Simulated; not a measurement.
# Timings for CaNi: PBE and r²SCAN

The system is a crystal of composition CaNi. A relaxation of cell and atoms at the r²SCAN level (2 atoms, 12×12×12 k mesh) finished in 12 s, on 2 threads of an Intel Xeon Platinum 8488C (Sapphire Rapids). Every run below took under a minute.

Starting cell: 2 atoms, space group Pm-3m, edges of 3.426 Å, angles of 90°, 20.11 Å³ per atom. Relaxations of cell and atoms, computed with an electronic-structure code. Settings: a 12×12×12 k mesh; no spin polarisation.

| Method | Basis | Relaxed volume (Å³/atom) | Gap (eV) | Wall time | Hardware | Notes |
| --- | --- | --- | --- | --- | --- | --- |
| PBE | PAW, 420 eV | 20.16 | none | 10 s | 1 thread, Arm Neoverse V1 |  |
| r²SCAN | PAW, 500 eV | 19.60 | none | 12 s | 2 threads, Intel Xeon Platinum 8488C (Sapphire Rapids) | also fields on a grid |

No ratio is drawn from the two times, since the runs differ in hardware and settings.

The r²SCAN run was launched with `dft run input.yaml --threads 2 --pin off --max-ram 5120MiB --backend cpu --events-out ev --progress --plain --runs-dir out`.

Times are wall-clock times, each measured once on a shared host, where other jobs can slow it. The times of the program are those of a development build of December 2026. Results belong to these settings; their convergence is not shown here.
